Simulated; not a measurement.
# Timings for C2H2BCl: PBE, CCSD(T) and more

C2H2BCl (SMILES B#CCCl) has 6 atoms, and is taken here as neutral and with spin multiplicity 1. A run at the CCSD(T)/def2-TZVPP level (163 basis functions) finished in 64 s, on 2 threads of an Arm Neoverse V2. Every run below took under five minutes.

Neighbour distances: C–Cl 1.81 Å, C–C 1.42 Å, B–C 1.41 Å, C–H 1.10 Å. Single points, computed with an electronic-structure code. Settings: def2-TZVPP (163 functions). Each run used 2 threads of an Arm Neoverse V2.

| Method | Energy (hartree) | Correlation energy (hartree) | HOMO–LUMO gap (eV) | Wall time | Notes |
| --- | --- | --- | --- | --- | --- |
| PBE-D4 | −561.94782 | – | – | 2.2 s |  |
| r²SCAN-D4 | −562.17178 | – | – | 4.8 s |  |
| B3LYP-D4 | −562.29578 | – | – | 3.4 s |  |
| PBE0-D4 | −561.98176 | – | 2.18 | 3.3 s |  |
| ωB97M-V | −562.19614 | – | – | 20 s |  |
| CCSD(T) | −561.55725 | −0.68282 | – | 64 s | 8 frozen orbitals |

With matching settings and hardware, r²SCAN-D4 took about 2.2 times as long as PBE-D4, ωB97M-V about 9.3 times and CCSD(T) about 29 times. The T1 diagnostic reaches 0.098, so coupled cluster is less dependable here than usual.

The CCSD(T) run was launched with `dft run in.yaml --threads 2 --pin off --events-out ev --progress --plain --max-ram 4352MiB`.

Times are wall-clock times, each measured once on a shared host, where other jobs can slow it. The program was a development build of December 2026, and later builds may differ in speed. Unless noted, its times include a search for a lower state from other starts. Results belong to these settings; their convergence is not shown here.
